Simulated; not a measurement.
The cost of calculations on C4H11NSi2

C4H11NSi2 (SMILES C#CCC[SiH2]N[SiH3]) has 18 atoms, and is taken here as neutral and with spin multiplicity 1. A run at the r²SCAN-D4/def2-SVP level (161 basis functions) took 2.6 s, on 4 threads of an Arm Neoverse V1.

Neighbour distances include: Si–N 1.74 Å, Si–C 1.90 Å, C–C 1.20 to 1.53 Å, Si–H 1.46 to 1.47 Å. Single points, run with an electronic-structure code. Each one ran with 4 threads of an Arm Neoverse V1.

Method     Basis                     Energy (hartree)  Wall time  Notes
r²SCAN-D4  def2-SVP (161 functions)  −792.22473        2.6 s      no search from other starts
HF         STO-3G (54 functions)     −780.94057        0.26 s

No cost ratio is given, since the runs differ in settings.

The r²SCAN-D4/def2-SVP run was launched with:
    dft run input.yaml --threads 4 --pin off --max-ram 7830MiB --events-out events.jsonl --progress --plain --runs-dir runs

Each time is the wall time of a single run on a shared host, where other jobs can slow it. The times of the program are those of a development build of December 2026. Unless noted, its times include a search for a lower state from other starts. Results belong to these settings; their convergence is not shown here.
